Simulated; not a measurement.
# The cost of calculations on CH4P2S

CH4P2S (SMILES CS.P#P) has 8 atoms, and is taken here as neutral and with spin multiplicity 1. A run at the CCSD(T)/def2-SVP level (88 basis functions) needed 8.1 s, on 1 thread of an Intel Xeon at 2.5 GHz (Skylake/Cascade Lake). Every run below took under a minute.

Neighbour distances: P–P 1.92 Å, C–S 1.82 Å, S–H 1.33 Å, C–H 1.09 Å. No bond of normal length joins P2 and CH4S, which come within 3.28 Å. Single points, run with an electronic-structure code. Settings: def2-SVP (88 functions). Each one ran with 1 thread of an Intel Xeon at 2.5 GHz (Skylake/Cascade Lake).

| Method | Energy (hartree) | Correlation energy (hartree) | Wall time | Notes |
| --- | --- | --- | --- | --- |
| PBE | −1120.47089 | – | 3.6 s |  |
| SVWN5 | −1116.74083 | – | 2.3 s |  |
| HF | −1118.80788 | – | 2.3 s |  |
| B3LYP-D4 | −1121.08048 | – | 3.9 s |  |
| ωB97M-V | −1120.92526 | – | 18 s |  |
| ωB97X | −1120.98357 | – | 12 s |  |
| B2PLYP | −1120.56522 | – | 9.3 s | 16 frozen orbitals |
| MP2 | −1119.32127 | −0.51339 | 3.3 s | 16 frozen orbitals |
| RPA@PBE | −1119.64192 | −0.86469 | 5.7 s | 16 frozen orbitals |
| CCSD(T) | −1119.39558 | −0.58771 | 8.1 s | 16 frozen orbitals |

With matching settings and hardware, B2PLYP took about 2.6 times as long as PBE, MP2 about as long and RPA@PBE about 1.6 times. No ratio to PBE is drawn for CCSD(T), since the runs differ in settings. MP2 gives 87 % of the correlation energy of CCSD(T).

The CCSD(T) run was launched with `dft run in.yaml --threads 1 --pin off --max-ram 2610MiB --events-out events.jsonl --progress --plain --runs-dir runs`.

Times are wall-clock times, each measured once on a shared host, where other jobs can slow it. The program was a development build of December 2026, and later builds may differ in speed. Unless noted, its times include a search for a lower state from other starts. The results hold for the settings shown, and need not be converged.
